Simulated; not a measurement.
# How long does CCSD(T) take for C6H6Cl2?

C6H6Cl2 (SMILES C=CC=C(Cl)C=CCl) has 14 atoms, and is taken here as neutral and with spin multiplicity 1. A run at the CCSD(T)/def2-SVP level (150 basis functions) finished in 36 s, on 4 threads of an Arm Neoverse V1.

Neighbour distances: C–Cl 1.73 to 1.75 Å, C–C 1.35 to 1.45 Å, C–H 1.09 Å. Single points, run with an electronic-structure code. Each one ran with 4 threads of an Arm Neoverse V1.

| Method | Basis | Energy (hartree) | Correlation energy (hartree) | Wall time | Notes |
| --- | --- | --- | --- | --- | --- |
| MP2 | def2-TZVPP (354 functions) | −1151.07462 | −1.33865 | 13 s | 16 frozen orbitals |
| CCSD(T) | def2-SVP (150 functions) | −1150.33749 | −1.17378 | 36 s | 16 frozen orbitals |

No cost ratio is given, since the runs differ in settings.

Another geometry was used too. Neighbour distances: C–Cl 1.71 to 1.74 Å, C–C 1.33 to 1.44 Å, C–H 1.08 Å. Single point, run with an electronic-structure code. Settings: def2-SVP (150 functions); no search from other starts. r²SCAN-D4 took 2.1 s on 4 threads of an Arm Neoverse V1. Result: energy −1151.92961 hartree.

The CCSD(T)/def2-SVP run was launched with `dft run input.yaml --threads 4 --pin off --max-ram 7830MiB --events-out events.jsonl --progress --plain --runs-dir runs`.

Each time is the wall time of a single run on a shared host, where other jobs can slow it. The program was a development build of December 2026, and later builds may differ in speed. Unless noted, its times include a search for a lower state from other starts. Results belong to these settings; their convergence is not shown here.
